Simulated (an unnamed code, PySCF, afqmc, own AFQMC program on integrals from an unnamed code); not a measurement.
# The cost of calculations on GeH4

GeH4 has 5 atoms, and is taken here as neutral and with spin multiplicity 1.

Neighbour distances: Ge–H 1.53 Å. The geometry need not be a minimum. Single points, computed with the unnamed code.

| Method | Basis | Energy (hartree) | Correlation energy (hartree) | HOMO–LUMO gap (eV) | Wall time | Hardware | Notes |
| --- | --- | --- | --- | --- | --- | --- | --- |
| PBE | 6-31G (37 functions) | −2078.68827 | – | 9.42 | 0.66 s | 1 thread, Arm Neoverse V1 |  |
| B97M-V | 6-31G (37 functions) | −2078.63518 | – | – | 2.5 s | 1 thread, Arm Neoverse V1 |  |
| r²SCAN | 6-31G (37 functions) | −2078.99727 | – | – | 1.3 s | 1 thread, Arm Neoverse V1 |  |
| HF | 6-31G (37 functions) | −2077.31456 | – | – | 0.36 s | 1 thread, Arm Neoverse V1 | unrestricted |
| B3LYP | 6-31G (37 functions) | −2079.07502 | – | – | 0.69 s | 1 thread, Arm Neoverse V1 |  |
| PBE0 | 6-31G (37 functions) | −2078.75391 | – | 11.48 | 0.75 s | 1 thread, Arm Neoverse V1 |  |
| ωB97M-V | 6-31G (37 functions) | −2078.88525 | – | 15.14 | 3.0 s | 1 thread, Arm Neoverse V1 |  |
| B2PLYP | 6-31G (37 functions) | −2078.57727 | – | – | 0.96 s | 1 thread, Arm Neoverse V1 | 14 frozen orbitals |
| MP2 | def2-QZVPP | −2078.26482 | −0.54304 | – | 1.7 s | 4 threads, Arm Neoverse V1 | 9 frozen orbitals |
| RPA@PBE | 6-31G (37 functions) | −2077.44475 | −0.14509 | – | 0.90 s | 1 thread, Arm Neoverse V1 | 14 frozen orbitals |
| MRCISD+Q(2,2) | 6-31G (37 functions) | −2077.40127 | – | – | 0.90 s | 1 thread, Arm Neoverse V1 | frozen core |
| SC-NEVPT2(2,2) | 6-31G (37 functions) | −2077.37977 | – | – | 0.78 s | 1 thread, Arm Neoverse V1 | frozen core |
| CCSD(T) | 6-31G (37 functions) | −2077.40064 | −0.08608 | – | 0.42 s | 1 thread, Arm Neoverse V1 | 14 frozen orbitals |
| CCSD(T) | def2-QZVPP | −2077.89983 | −0.17805 | – | 16 s | 1 thread, Arm Neoverse V1 | 14 frozen orbitals |
| BCCD(T) | 6-31G (37 functions) | −2077.40065 | −0.08609 | – | 0.45 s | 1 thread, Arm Neoverse V1 | 14 frozen orbitals |
| CCSDT | 6-31G* (43 functions) | −2077.49201 | −0.11161 | – | 4.2 s | 1 thread, AMD EPYC 7R43 (Zen 3) | 14 frozen orbitals; also forces |
| CCSDT(Q) | 6-31G (37 functions) | −2077.40100 | −0.08643 | – | 0.99 s | 1 thread, Arm Neoverse V1 | 14 frozen orbitals |
| CCSDTQ | 6-31G (37 functions) | −2077.40101 | −0.08643 | – | 6.5 s | 1 thread, Arm Neoverse V1 | 14 frozen orbitals |
| full CI | 6-31G (37 functions) | −2077.40101 | – | – | 64 s | 1 thread, Arm Neoverse V1 | 14 frozen orbitals |
| full CI | 6-31G (37 functions) | −2077.40101 | – | – | 14 s | 1 × NVIDIA H100 + 2 threads, AMD EPYC 7R13 (Zen 3) | 14 frozen orbitals |

At the same numerical settings on the same kind of machine, ωB97M-V/6-31G took about 1.2 times as long as B97M-V/6-31G, CCSDTQ/6-31G about 2.6 times and full CI/6-31G (CPU) about 26 times. No ratio to B97M-V/6-31G is drawn for the other higher levels, because of different hardware or settings or a very short run. CCSDTQ/6-31G lies 0.37 millihartree below CCSD(T)/6-31G. A busy host probably lengthened the run of full CI/6-31G (GPU).

Another geometry was used too. Neighbour distances: Ge–H 1.48 Å. Single points, run with PySCF 2.14.0.

| Method | Basis | Energy (hartree) | Correlation energy (hartree) | HOMO–LUMO gap (eV) | Hardware | Notes |
| --- | --- | --- | --- | --- | --- | --- |
| PBE | STO-6G (22 functions) | −2067.67197 | – | 10.90 | 1 thread, Arm Neoverse V1 |  |
| r²SCAN | STO-6G (22 functions) | −2068.14170 | – | 12.08 | 1 thread, Arm Neoverse V1 |  |
| PBE0 | STO-6G (22 functions) | −2067.82973 | – | 15.61 | 1 thread, Arm Neoverse V1 |  |
| B2PLYP | STO-6G (22 functions) | −2067.69028 | – | – | 1 thread, Arm Neoverse V1 | 9 frozen orbitals |
| MP2 | STO-6G (22 functions) | −2066.67028 | −0.04249 | – | 1 thread, Arm Neoverse V1 | 9 frozen orbitals |
| CISD | STO-6G (22 functions) | −2066.68893 | −0.06113 | – | 1 thread, Arm Neoverse V1 | 9 frozen orbitals |
| G₀W₀@revPBE | aug-pc-2 (151 functions) | – | – | 12.93 | 1 thread, Intel Xeon 6975P-C (Granite Rapids) | density fitting with def2-universal-jkfit |
| CCSD(T) | STO-6G (22 functions) | −2066.69125 | −0.06345 | – | 1 thread, Arm Neoverse V1 | 9 frozen orbitals |
| CCSDTQ | STO-6G (22 functions) | −2066.69142 | −0.06362 | – | 1 thread, Arm Neoverse V1 | 9 frozen orbitals |

The GW gap is that between quasiparticle levels. CCSDTQ/STO-6G lies 0.17 millihartree below CCSD(T)/STO-6G.

Another geometry was used too. Neighbour distances: Ge–H 1.54 Å. Single point, run with afqmc (an in-house AFQMC program). Settings: def2-TZVP (72 functions); 8 correlated electrons; integrals made beforehand; AFQMC/HF (phaseless, with the HF trial state; statistical error 0.65 millihartree) on one NVIDIA H100 GPU and 2 threads of an AMD EPYC 7R13 (Zen 3). Result: energy −2077.84124 hartree.

Neighbour distances: Ge–H 1.54 Å. Single points, computed with the unnamed code.

| Method | Basis | Energy (hartree) | Wall time | Hardware | Notes |
| --- | --- | --- | --- | --- | --- |
| PBE-D4 | def2-TZVPP | −2079.06013 | 0.62 s | 2 threads, AMD EPYC 7R13 (Zen 3) | also forces |
| ωB97M-V | def2-QZVPP | −2079.29622 | 9.3 s | 1 × NVIDIA H100 + 2 threads, AMD EPYC 7R13 (Zen 3) | also forces |
| MP2 | def2-QZVPP | −2077.86929 | 6.8 s | 1 × NVIDIA H100 + 2 threads, AMD EPYC 7R13 (Zen 3) |  |
| CCSD(T) | def2-TZVPP | −2077.84991 | 10 s | 1 × NVIDIA H100 + 2 threads, AMD EPYC 7R13 (Zen 3) |  |

No ratio to PBE-D4/def2-TZVPP is drawn for ωB97M-V/def2-QZVPP, MP2/def2-QZVPP or CCSD(T)/def2-TZVPP, since the runs differ in hardware and settings.

The AFQMC/HF/def2-TZVP run was launched with `afqmc ham --method phaseless --trial hf --walkers 4000 --populations 20 --least-time 40 --time-step 0.005 --steps-per-block 20 --equilibration-blocks 112 --max-blocks 4000 --target-error 0.0008500000000000001 --factor-cut 1e-05 --seed 5266 --taylor-order 6`.

Each time is the wall time of a single run on a shared host, where other jobs can slow it. Other jobs may have used the GPU too. The unnamed code was a development build of December 2026, and later builds may differ in speed. Unless noted, its times include a search for a lower state from other starts. The results hold for the settings shown, and need not be converged.
